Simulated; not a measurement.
# The cost of calculations on CsI

The system is a crystal of composition CsI. A run at the r²SCAN level (8 atoms, 6×6×2 k mesh) needed 71 s, on 2 threads of an Arm Neoverse V1.

Cell: 8 atoms, space group P6_3mc, edges of 6.572, 6.572 and 15.233 Å, angles of 90°, 90° and 120°, 71.23 Å³ per atom. Single points with forces, stress and bands on a path, run with an electronic-structure code. Settings: a 6×6×2 k mesh; no spin polarisation. Each one ran with 2 threads of an Arm Neoverse V1.
- PBE (plane waves to 420 eV with PAW): 35 s; gap 3.60 eV, pressure 0.1 GPa, largest force 0.021 eV/Å
- r²SCAN (plane waves to 500 eV with PAW): 71 s; gap 4.17 eV, pressure 0.0 GPa, largest force 0.003 eV/Å

No cost ratio is given, since the runs differ in settings.

Starting cell: 8 atoms, space group P6_3mc, edges of 6.442, 6.442 and 15.059 Å, angles of 90°, 90° and 120°, 67.65 Å³ per atom. Relaxation of cell and atoms, computed with an electronic-structure code. Further output: fields on a grid. Settings: plane waves to 500 eV with PAW; a 6×6×2 k mesh; no spin polarisation. r²SCAN+rVV10 took 3.2 min on 4 threads of an Arm Neoverse V2. Result: relaxed volume 67.49 Å³/atom, gap 4.01 eV.

The r²SCAN run was launched with `dft run input.yaml --threads 2 --pin off --max-ram 3686MiB --backend cpu --events-out ev --progress --plain --runs-dir out`.

Each time is the wall time of a single run on a shared host, where other jobs can slow it. The program was a development build of December 2026, and later builds may differ in speed. Gaps are read on the k mesh, which can miss the band edges. Results belong to these settings; their convergence is not shown here.
